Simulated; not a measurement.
# SiNH5F4: results and run times by method

SiNH5F4 has 11 atoms, and is taken here as neutral and with spin multiplicity 1. A geometry optimisation at the B3LYP-D4/def2-SVP level (113 basis functions) took 69 s, on 2 threads of an Arm Neoverse V1.

Neighbour distances at the start: Si–F 1.61 Å, Si–H 1.44 Å, F–H 0.92 Å, N–H 1.02 Å. No bond of normal length joins SiHF3, NH3 and HF, which come within 1.73 Å. Geometry optimisation, computed with an electronic-structure code. Settings: def2-SVP (113 functions). B3LYP-D4 took 69 s on 2 threads of an Arm Neoverse V1. Result: energy −746.41475 hartree, dipole 8.03 D.

Neighbour distances at the start: Si–F 1.56 Å, Si–H 1.43 Å, F–H 0.90 Å, N–H 1.00 to 1.01 Å. No bond of normal length joins SiHF3, HF and NH3, which come within 1.93 Å. Geometry optimisation, run with an electronic-structure code. Settings: def2-mTZVP (132 functions). HF took 68 s on 4 threads of an Arm Neoverse N1. Result: energy −744.43967 hartree, dipole 1.54 D.

The B3LYP-D4/def2-SVP run was launched with `dft run input.yaml --threads 2 --pin off --max-ram 3072MiB --backend cpu --events-out ev --progress --plain --runs-dir out`.

Times are wall-clock times, each measured once on a host shared with other jobs, which makes it rough. The program was a development build of December 2026, and later builds may differ in speed. Unless noted, its times include a search for a lower state from other starts. Results belong to these settings; their convergence is not shown here.
